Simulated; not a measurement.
# How long does r²SCAN take for Ga3Sb2As?

The system is a crystal of composition Ga3Sb2As. A run at the r²SCAN level (12 atoms, 12×12×2 k mesh) finished in 5.8 min, on 4 threads of an AMD EPYC 7R43 (Zen 3).

Cell: 12 atoms, space group P6_3mc, edges of 4.275, 4.275 and 21.135 Å, angles of 90°, 90° and 120°, 27.88 Å³ per atom. Single points with forces and stress, run with an electronic-structure code. Settings: no spin polarisation. Each run used 4 threads of an AMD EPYC 7R43 (Zen 3).
- LDA (plane waves to 420 eV with PAW; 12×12×2 mesh; also bands on a path, DOS and populations): 3.8 min; no gap, pressure −4.0 GPa, largest force 0.055 eV/Å
- PBE (plane waves to 420 eV with PAW; 6×6×1 mesh): 7.9 s; gap 0.20 eV, pressure 0.1 GPa, largest force 0.068 eV/Å
- r²SCAN (plane waves to 500 eV with PAW; 12×12×2 mesh; also bands on a path, DOS, populations and fields on a grid): 5.8 min; no gap, pressure −2.1 GPa, largest force 0.067 eV/Å

No ratio to PBE is drawn for r²SCAN, since the runs differ in settings.

The r²SCAN run was launched with `dft run input.yaml --threads 4 --pin off --max-ram 8192MiB --backend cpu --events-out ev --progress --plain --runs-dir out`.

Each time is the wall time of a single run on a host shared with other jobs, which makes it rough. The program was a development build of December 2026, and later builds may differ in speed. Gaps are read on the k mesh, which can miss the band edges. Results belong to these settings; their convergence is not shown here.
